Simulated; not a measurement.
C4H8Cu: results and run times by method

C4H8Cu has 13 atoms, and is taken here with a charge of +2 and with spin multiplicity 2. A run at the PBE0-D4/def2-TZVP level (217 basis functions) needed 8.5 s, on 4 threads of an Arm Neoverse V2.

Neighbour distances: Cu–C 2.14 Å, C–C 1.36 Å, C–H 1.10 Å. Single points, run with an electronic-structure code. Settings: def2-TZVP (217 functions); unrestricted; no search from other starts. Hardware for each run: 4 threads of an Arm Neoverse V2.

Method   Energy (hartree)  Wall time  Notes
PBE-D4   −1796.54901       4.1 s      started from an earlier run
LC-ωPBE  −1796.68099       12 s       started from an earlier run
PBE0-D4  −1796.57179       8.5 s

No ratio to PBE-D4 is drawn for LC-ωPBE or PBE0-D4, because of different settings or a start from an earlier run.

The PBE0-D4 run was launched with:
    dft run in.yaml --threads 4 --pin off --events-out ev --progress --plain --max-ram 4787MiB

Times are wall-clock times, each measured once on a shared host, where other jobs can slow it. The times of the program are those of a development build of December 2026. Results belong to these settings; their convergence is not shown here.
